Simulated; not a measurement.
# What PBE and HSE06 cost for Ti18AlC3H9O36

The system is a slab of composition Ti18AlC3H9O36. A run at the HSE06-D3(BJ) level (67 atoms, 3×2×1 k mesh) finished in 54 s, on one NVIDIA H100 GPU and 4 threads of an AMD EPYC 7R13 (Zen 3). Every run below took under a minute.

Cell: 67 atoms, edges of 6.497, 8.877 and 24.527 Å, angles of 90°. Single points, run with an electronic-structure code. Settings: a 3×2×1 k mesh; no spin polarisation. Each one ran with one NVIDIA H100 GPU and 4 threads of an AMD EPYC 7R13 (Zen 3).
- PBE-D3(BJ) (plane waves to 420 eV with PAW; also forces): 6.2 s; gap 1.36 eV, largest force 2.798 eV/Å
- r²SCAN+rVV10 (plane waves to 500 eV with PAW; also forces): 15 s; gap 1.48 eV, largest force 3.045 eV/Å
- HSE06-D3(BJ) (plane waves to 420 eV with PAW): 54 s; gap 2.48 eV

No ratio to PBE-D3(BJ) is drawn for r²SCAN+rVV10 or HSE06-D3(BJ), since the runs differ in settings. From PBE-D3(BJ) to HSE06-D3(BJ) the gap goes from 1.36 to 2.48 eV. The forces show that the atoms are well away from equilibrium.

Times are wall-clock times, each measured once on a shared host, where other jobs can slow it. Other jobs may have used the GPU too. The program was a development build of December 2026, and later builds may differ in speed. Gaps lie between the cell's highest filled and lowest empty level on the k mesh. The results hold for the settings shown, and need not be converged.
